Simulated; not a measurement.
# What PBE and CCSD(T) cost for C8S

C8S has 9 atoms, and is taken here with a charge of +1 and with spin multiplicity 2. A run at the CCSD(T)/def2-SVP level (130 basis functions) finished in 1.8 min, on 4 threads of an Arm Neoverse V2, building on an earlier run. Every run below took under five minutes.

Neighbour distances: C–S 1.62 to 1.68 Å, C–C 1.22 to 1.31 Å. Single points, computed with an electronic-structure code. Settings: unrestricted; no search from other starts; started from an earlier run. Each one ran with 4 threads of an Arm Neoverse V2.

| Method | Basis | Energy (hartree) | Correlation energy (hartree) | Wall time | Notes |
| --- | --- | --- | --- | --- | --- |
| LDA | def2-TZVP (285 functions) | −698.21193 | – | 6.5 s |  |
| PBE-D4 | def2-TZVP (285 functions) | −701.84548 | – | 7.0 s | also forces |
| r²SCAN-D4 | def2-TZVP (285 functions) | −702.17169 | – | 23 s |  |
| HF | def2-TZVP (285 functions) | −699.88034 | – | 26 s |  |
| HSE06-D4 | def2-TZVP (285 functions) | −701.82231 | – | 17 s |  |
| PBE0-D4 | def2-TZVP (285 functions) | −701.84347 | – | 31 s |  |
| MP2 | def2-TZVP (285 functions) | −700.95755 | −1.07720 | 18 s | 13 frozen orbitals |
| CCSD(T) | def2-SVP (130 functions) | −700.46505 | −1.07480 | 1.8 min | 13 frozen orbitals |

No ratio to PBE-D4/def2-TZVP is drawn for the higher levels, since the runs differ in settings. ⟨S²⟩ of the unrestricted determinant reaches 3.56, against 0.75 for a pure spin state. The T1 diagnostic reaches 0.084, so coupled cluster is less dependable here than usual.

The CCSD(T)/def2-SVP run was launched with `dft run in.yaml --threads 4 --pin off --events-out ev --progress --plain --max-ram 4787MiB`.

Times are wall-clock times, each measured once on a shared host, where other jobs can slow it. The times of the program are those of a development build of December 2026. The results hold for the settings shown, and need not be converged.
